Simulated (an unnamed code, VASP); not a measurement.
The cost of calculations on ScAl2As3

The system is a crystal of composition ScAl2As3. A relaxation of cell and atoms at the r²SCAN+rVV10 level (6 atoms, 6×6×6 k mesh) needed 33 min in VASP, with 1 MPI rank on an Intel Xeon.

Starting cell: 6 atoms, space group P6/mmm, edges of 6.407, 6.407 and 3.515 Å, angles of 90°, 90° and 120°, 20.83 Å³ per atom. Relaxation of cell and atoms, run with VASP 6.6.1. Settings: plane waves to 550 eV with PAW (Al, As, Sc_sv); a 6×6×6 k mesh; no spin polarisation. r²SCAN+rVV10 took 33 min with 1 MPI rank on an Intel Xeon. Result: relaxed volume 21.05 Å³/atom, no gap.

The time of r²SCAN+rVV10 includes a first relaxation with PBE, which took 4.7 min.

Starting cell: 6 atoms, space group P6/mmm, edges of 5.414, 5.414 and 4.855 Å, angles of 90°, 90° and 120°, 20.54 Å³ per atom. Relaxation of cell and atoms, run with the unnamed code. Settings: plane waves to 420 eV with PAW; a 12×12×8 k mesh; no spin polarisation; PBE. Result: relaxed volume 20.52 Å³/atom, no gap.

Each step of the r²SCAN+rVV10 run was launched with:
    mpirun -np 1 vasp_std > vasp.out

Times are wall-clock times, each measured once on a shared host, where other jobs can slow it. The results hold for the settings shown, and need not be converged.
